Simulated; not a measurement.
# How long does PBE0 take for C2H6Br2Si?

C2H6Br2Si (SMILES C[Si](C)(Br)Br) has 11 atoms, and is taken here as neutral and with spin multiplicity 3, which need not be its ground state. A run at the PBE0/def2-SVPD level (194 basis functions) took 2.2 min, on 2 threads of an Intel Xeon at 2.5 GHz (Skylake/Cascade Lake).

Neighbour distances: Si–Br 2.25 Å, Si–C 1.87 Å, C–H 1.10 Å. Single point, computed with an electronic-structure code. Settings: def2-SVPD (194 functions); unrestricted. PBE0 took 2.2 min on 2 threads of an Intel Xeon at 2.5 GHz (Skylake/Cascade Lake). Result: energy −5515.95511 hartree.

Another geometry was used too. Neighbour distances: Si–Br 2.24 Å, Si–C 1.89 Å, C–H 1.09 Å. Single point, run with an electronic-structure code. Settings: def2-SVP (140 functions); unrestricted; no search from other starts. r²SCAN-D4 took 35 s on 2 threads of an Intel Xeon at 2.5 GHz (Skylake/Cascade Lake). Result: energy −5516.65720 hartree.

The PBE0/def2-SVPD run was launched with `dft run input.yaml --threads 2 --pin off --max-ram 5220MiB --events-out events.jsonl --progress --plain --runs-dir runs`.

Each time is the wall time of a single run on a shared host, where other jobs can slow it. The times of the program are those of a development build of December 2026. Unless noted, its times include a search for a lower state from other starts. The results hold for the settings shown, and need not be converged.
